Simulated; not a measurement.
# What PBE and CCSD(T) cost for C2H3BOSe

C2H3BOSe (SMILES BOC=C=[Se]) has 8 atoms, and is taken here as neutral and with spin multiplicity 1. A run at the CCSD(T)/def2-TZVPP level (214 basis functions) needed 2.5 min, on 4 threads of an Arm Neoverse V1.

Neighbour distances include: C–Se 1.69 Å, C–O 1.37 Å, B–O 1.35 Å, C–C 1.31 Å. Single points, computed with an electronic-structure code. Hardware for each run: 4 threads of an Arm Neoverse V1.

| Method | Basis | Energy (hartree) | Correlation energy (hartree) | HOMO–LUMO gap (eV) | Dipole (D) | Wall time | Notes |
| --- | --- | --- | --- | --- | --- | --- | --- |
| PBE-D4 | def2-TZVPP (214 functions) | −2579.09037 | – | 1.48 | 0.96 | 2.7 s | also forces |
| r²SCAN-D4 | def2-TZVPP (214 functions) | −2579.55187 | – | 1.74 | 0.80 | 5.5 s | also forces |
| B3LYP-D4 | def2-TZVPP (214 functions) | −2579.71799 | – | 2.99 | 0.81 | 4.2 s | also forces |
| PBE0-D4 | def2-TZVPP (214 functions) | −2579.16869 | – | 3.37 | – | 3.0 s |  |
| ωB97X-V | def2-TZVPP (214 functions) | −2579.37953 | – | 7.67 | – | 8.0 s |  |
| B2PLYP | def2-TZVPP (214 functions) | −2579.14550 | – | – | – | 6.5 s | 13 frozen orbitals |
| MP2 | def2-QZVPP (407 functions) | −2578.19745 | −1.25189 | – | – | 32 s | 13 frozen orbitals |
| CCSD(T) | def2-TZVPP (214 functions) | −2577.85955 | −0.96931 | – | – | 2.5 min | 13 frozen orbitals |

At the same numerical settings on the same kind of machine, r²SCAN-D4/def2-TZVPP took about 2.0 times as long as PBE-D4/def2-TZVPP, and B3LYP-D4/def2-TZVPP about 1.6 times. No ratio to PBE-D4/def2-TZVPP is drawn for the other higher levels, since the runs differ in settings.

The CCSD(T)/def2-TZVPP run was launched with `dft run in.yaml --threads 4 --pin off --events-out ev --progress --plain --max-ram 10444MiB`.

Each time is the wall time of a single run on a shared host, where other jobs can slow it. The times of the program are those of a development build of December 2026. Unless noted, its times include a search for a lower state from other starts. Results belong to these settings; their convergence is not shown here.
